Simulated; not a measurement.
# What r²SCAN and CCSD(T) cost for C3H8LiO

C3H8LiO (SMILES [Li][OH+]C(C)C) has 13 atoms, and is taken here with a charge of +1 and with spin multiplicity 1. A run at the CCSD(T)/def2-SVP level (105 basis functions) needed 9.9 s, on 2 threads of an Arm Neoverse V1. Every run below took under a minute.

Neighbour distances include: C–O 1.48 Å, C–C 1.52 Å, Li–O 1.80 Å, O–H 0.96 Å. Single points, run with an electronic-structure code. Hardware for each run: 2 threads of an Arm Neoverse V1.
- PBE0 (def2-TZVPD, 240 functions; also forces): 7.8 s; energy −201.53655 hartree, HOMO–LUMO gap 8.41 eV
- MP2 (def2-TZVPP, 255 functions; 4 frozen orbitals): 5.7 s; energy −201.30972 hartree, correlation energy −0.80406 hartree
- CCSD(T) (def2-SVP, 105 functions; 4 frozen orbitals): 9.9 s; energy −200.97632 hartree, correlation energy −0.69361 hartree

No ratio to PBE0/def2-TZVPD is drawn for MP2/def2-TZVPP or CCSD(T)/def2-SVP, since the runs differ in settings.

Another geometry was used too. Neighbour distances include: C–O 1.45 Å, C–C 1.52 Å, Li–O 1.74 Å, O–H 0.96 Å. Single point, computed with an electronic-structure code. Settings: def2-SVP (105 functions); no search from other starts. r²SCAN-D4 took 1.9 s on 2 threads of an Arm Neoverse V1. Result: energy −201.44010 hartree.

The CCSD(T)/def2-SVP run was launched with `dft run input.yaml --threads 2 --pin off --max-ram 4350MiB --events-out events.jsonl --progress --plain --runs-dir runs`.

Each time is the wall time of a single run on a shared host, where other jobs can slow it. The times of the program are those of a development build of December 2026. Unless noted, its times include a search for a lower state from other starts. Results belong to these settings; their convergence is not shown here.
